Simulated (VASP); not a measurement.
NbSnSe4: results and run times by method

The system is a crystal of composition NbSnSe4. A run at the r²SCAN level (6 atoms, 6×8×6 k mesh) finished in 27 min in VASP, with 1 MPI rank on an Intel Xeon.

Cell: 6 atoms, space group P2/m, edges of 6.667, 3.694 and 6.797 Å, angles of 90°, 27.90 Å³ per atom. Single points with forces and stress, run with VASP 6.6.1. Settings: a 6×8×6 k mesh; no spin polarisation. Each one ran with 1 MPI rank on an Intel Xeon.

Method  Basis                          Gap (eV)  Pressure (GPa)  Largest force (eV/Å)  Wall time
PBE     PAW (Nb_sv, Se, Sn_d), 500 eV  none      0.0             0.010                 5.5 min
r²SCAN  PAW (Nb_sv, Se, Sn_d), 550 eV  none      −1.3            0.245                 27 min

No ratio is drawn from the two times, since the runs differ in settings. The time of r²SCAN includes a first step with PBE, which took 7.0 min.

Each step of the r²SCAN run was launched with:
    mpirun -np 1 vasp_std > vasp.out

Times are wall-clock times, each measured once on a host shared with other jobs, which makes it rough. Results belong to these settings; their convergence is not shown here.
